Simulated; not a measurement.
# How long does CCSD(T) take for CH7BSSi?

CH7BSSi (SMILES B[SiH](C)S) has 11 atoms, and is taken here as neutral and with spin multiplicity 1. A run at the CCSD(T)/def2-TZVPP level (244 basis functions) needed 13 min, on 2 threads of an Arm Neoverse N1.

Neighbour distances include: Si–S 2.15 Å, Si–C 1.87 Å, B–Si 2.01 Å, S–H 1.34 Å. Single points, computed with an electronic-structure code. Hardware for each run: 2 threads of an Arm Neoverse N1.

| Method | Basis | Energy (hartree) | Correlation energy (hartree) | HOMO–LUMO gap (eV) | Dipole (D) | Wall time | Notes |
| --- | --- | --- | --- | --- | --- | --- | --- |
| BLYP-D4 | def2-TZVPP (244 functions) | −754.85882 | – | 2.54 | – | 5.5 s |  |
| revPBE-D4 | def2-TZVPP (244 functions) | −754.76512 | – | 2.60 | – | 5.5 s |  |
| B97M-V | def2-TZVPP (244 functions) | −754.73467 | – | 3.11 | – | 23 s |  |
| r²SCAN-D4 | def2-TZVPP (244 functions) | −754.79753 | – | 3.14 | 1.66 | 13 s | also forces |
| CAM-B3LYP-D4 | def2-TZVPP (244 functions) | −754.87377 | – | 7.18 | – | 9.5 s |  |
| HSE06-D4 | def2-TZVPP (244 functions) | −754.53173 | – | 3.95 | – | 9.0 s |  |
| PBE0-D4 | def2-TZVPP (244 functions) | −754.55130 | – | 4.74 | – | 8.5 s |  |
| PBE-QIDH | def2-TZVPP (244 functions) | −754.36453 | – | – | – | 15 s | 12 frozen orbitals |
| MP2 | def2-QZVPP (464 functions) | −753.79099 | −0.62216 | – | – | 56 s | 12 frozen orbitals |
| RPA@PBE | def2-TZVPP (244 functions) | −754.15176 | −1.05413 | – | – | 13 s | 12 frozen orbitals |
| CCSD(T) | def2-TZVPP (244 functions) | −753.81343 | −0.66798 | – | – | 13 min | 12 frozen orbitals |

With matching settings and hardware, PBE-QIDH/def2-TZVPP took about 2.7 times as long as BLYP-D4/def2-TZVPP, RPA@PBE/def2-TZVPP about 2.4 times and CCSD(T)/def2-TZVPP about 140 times. No ratio to BLYP-D4/def2-TZVPP is drawn for r²SCAN-D4/def2-TZVPP or MP2/def2-QZVPP, since the runs differ in settings.

The CCSD(T)/def2-TZVPP run was launched with `dft run in.yaml --threads 2 --pin off --events-out ev --progress --plain --max-ram 4352MiB`.

Times are wall-clock times, each measured once on a host shared with other jobs, which makes it rough. The times of the program are those of a development build of December 2026. Unless noted, its times include a search for a lower state from other starts. The results hold for the settings shown, and need not be converged.
